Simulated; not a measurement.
# Timings for C7H8Si: r²SCAN, CCSD(T) and more

C7H8Si (SMILES C#CC1=CCC=C[SiH2]1) has 16 atoms, and is taken here as neutral and with spin multiplicity 1. A run at the CCSD(T)/def2-SVP level (156 basis functions) needed 32 s, on 4 threads of an Arm Neoverse V2. Every run below took under a minute.

Neighbour distances: Si–C 1.86 to 1.88 Å, C–C 1.22 to 1.50 Å, Si–H 1.50 Å, C–H 1.07 to 1.11 Å. Single points, run with an electronic-structure code. Each one ran with 4 threads of an Arm Neoverse V2.

| Method | Basis | Energy (hartree) | Correlation energy (hartree) | Wall time | Notes |
| --- | --- | --- | --- | --- | --- |
| MP2 | def2-TZVPP (371 functions) | −559.89745 | −1.21264 | 11 s | 12 frozen orbitals |
| CCSD(T) | def2-SVP (156 functions) | −559.39736 | −1.11082 | 32 s | 12 frozen orbitals |

No ratio is drawn from the two times, since the runs differ in settings.

Another geometry was used too. Neighbour distances: Si–C 1.87 to 1.88 Å, C–C 1.20 to 1.49 Å, Si–H 1.47 Å, C–H 1.05 to 1.10 Å. Single point, computed with an electronic-structure code. Settings: def2-SVP (156 functions); no search from other starts. r²SCAN-D4 took 1.6 s on 4 threads of an Arm Neoverse V2. Result: energy −560.46902 hartree.

The CCSD(T)/def2-SVP run was launched with `dft run input.yaml --threads 4 --pin off --max-ram 7830MiB --events-out events.jsonl --progress --plain --runs-dir runs`.

Times are wall-clock times, each measured once on a host shared with other jobs, which makes it rough. The program was a development build of December 2026, and later builds may differ in speed. Unless noted, its times include a search for a lower state from other starts. The results hold for the settings shown, and need not be converged.
